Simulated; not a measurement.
# SnNH3 at 11 levels of theory: results, times and hardware

SnNH3 has 5 atoms, and is taken here as neutral and with spin multiplicity 1. A run at the CCSD(T)/def2-TZVPP level (123 basis functions) took 6.5 s, on 4 threads of an Arm Neoverse V1. Every run below took under ten seconds.

Neighbour distances: Sn–N 1.90 Å, Sn–H 1.70 to 1.71 Å, N–H 1.02 Å. The geometry need not be a minimum. Single points, run with an electronic-structure code. Settings: core potential. Each run used 4 threads of an Arm Neoverse V1.

| Method | Basis | Energy (hartree) | Correlation energy (hartree) | HOMO–LUMO gap (eV) | Wall time | Notes |
| --- | --- | --- | --- | --- | --- | --- |
| LDA | def2-TZVPP (123 functions) | −269.99074 | – | – | 0.40 s |  |
| PBE-D4 | def2-TZVPP (123 functions) | −270.73165 | – | – | 0.60 s |  |
| B97M-V | def2-TZVPP (123 functions) | −270.79005 | – | – | 2.2 s |  |
| r²SCAN-D4 | def2-TZVPP (123 functions) | −270.84481 | – | – | 1.2 s |  |
| B3LYP-D4 | def2-TZVPP (123 functions) | −270.87713 | – | – | 0.70 s |  |
| PBE0-D4 | def2-TZVPP (123 functions) | −270.73345 | – | 4.86 | 0.70 s |  |
| ωB97M-V | def2-TZVPP (123 functions) | −270.71417 | – | – | 2.4 s |  |
| B2PLYP | def2-TZVPP (123 functions) | −270.54479 | – | – | 1.6 s | 5 frozen orbitals |
| MP2 | def2-QZVPP (229 functions) | −270.25624 | −0.78488 | – | 3.1 s | 5 frozen orbitals |
| RPA@PBE | def2-TZVPP (123 functions) | −270.26495 | −0.83594 | – | 1.6 s | 5 frozen orbitals |
| CCSD(T) | def2-TZVPP (123 functions) | −270.04940 | −0.58338 | – | 6.5 s | 5 frozen orbitals |

With matching settings and hardware, B2PLYP/def2-TZVPP took about 0.72 times as long as B97M-V/def2-TZVPP, RPA@PBE/def2-TZVPP about 0.75 times and CCSD(T)/def2-TZVPP about 2.9 times. A ratio under one can come from fewer iterations or a quieter host. No ratio to B97M-V/def2-TZVPP is drawn for B3LYP-D4/def2-TZVPP, PBE0-D4/def2-TZVPP or MP2/def2-QZVPP, because of different settings or a very short run.

The CCSD(T)/def2-TZVPP run was launched with `dft run in.yaml --threads 4 --pin off --events-out ev --progress --plain --max-ram 9574MiB`.

Times are wall-clock times, each measured once on a host shared with other jobs, which makes it rough. The program was a development build of December 2026, and later builds may differ in speed. Unless noted, its times include a search for a lower state from other starts. The results hold for the settings shown, and need not be converged.
